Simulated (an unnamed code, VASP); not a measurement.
# FeRh3 at 2 levels of theory: results, times and hardware

The system is a crystal of composition FeRh3. A relaxation of cell and atoms at the r²SCAN level (8 atoms, 8×8×8 k mesh) needed 2.2 min in the unnamed code, on 1 thread of a virtual AMD Turin (Zen 5).

Starting cell: 8 atoms, space group Pm-3m, edges of 5.345 Å, angles of 60°, 13.50 Å³ per atom. Relaxation of cell and atoms, run with the unnamed code. Further output: populations. Settings: plane waves to 500 eV with PAW; an 8×8×8 k mesh; spin-polarised. r²SCAN took 2.2 min on 1 thread of a virtual AMD Turin (Zen 5). Result: relaxed volume 13.48 Å³/atom, no gap, net moment 8.12 μB.

Starting cell: 4 atoms, space group Pm-3m, edges of 3.756 Å, angles of 90°, 13.24 Å³ per atom. Relaxation of cell and atoms, run with VASP 6.6.1. Further output: populations. Settings: plane waves to 600 eV with PAW (Fe, Rh_pv); a 4×4×4 k mesh; spin-polarised; PBE with 1 MPI rank on an Intel Xeon Platinum 8488C (Sapphire Rapids). Result: relaxed volume 13.22 Å³/atom, no gap.

The r²SCAN run was launched with `dft run input.yaml --threads 1 --pin off --max-ram 2560MiB --backend cpu --events-out ev --progress --plain --runs-dir out`.

Times are wall-clock times, each measured once on a shared host, where other jobs can slow it. The times of the unnamed code are those of a development build of December 2026. With spin, its times can include a search for a lower state. Some runs may not have reached the lowest state. The results hold for the settings shown, and need not be converged.
